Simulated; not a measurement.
# Timings for KMg8Al15O32: PBEsol and HSE06

The system is a supercell of composition KMg8Al15O32. A run at the HSE06 level (56 atoms, 1×1×1 shifted k mesh) finished in 2.5 min, on 8 threads of an Intel Xeon Platinum 8488C (Sapphire Rapids). Every run below took under five minutes.

Cell: 56 atoms, edges of 8.106 Å, angles of 90°, 9.51 Å³ per atom. Single point with forces, populations and analysis of states, run with an electronic-structure code. Settings: plane waves to 420 eV with PAW; a 1×1×1 shifted k mesh; spin-polarised; symmetry off. HSE06 took 2.5 min on 8 threads of an Intel Xeon Platinum 8488C (Sapphire Rapids). Result: gap 0.68 eV, largest force 0.263 eV/Å, net moment 2.00 μB.

At one k point in this cell, the results of HSE06 may be off.

Starting cell: 56 atoms, edges of 8.106 Å, angles of 90°, 9.51 Å³ per atom. Its atoms' positions may differ from those above. Relaxation of the atoms, run with an electronic-structure code. Further output: populations. Settings: plane waves to 420 eV with PAW; a 1×1×1 shifted k mesh; no spin polarisation; symmetry off. PBEsol took 15 s on one NVIDIA H100 GPU and 2 threads of an AMD EPYC 7R13 (Zen 3). Result: no gap.

The HSE06 run was launched with `dft run in.yaml --threads 8 --pin off --max-ram 15200MiB --runs-dir r --events-out ev --progress --plain`.

Times are wall-clock times, each measured once on a shared host, where other jobs can slow it. Other jobs may have used the GPU too. The program was a development build of December 2026, and later builds may differ in speed. With spin, its times can include a search for a lower state. Gaps lie between the cell's highest filled and lowest empty level on the k mesh. The 1×1×1 mesh is coarse, and a denser one would cost more. The results hold for the settings shown, and need not be converged.
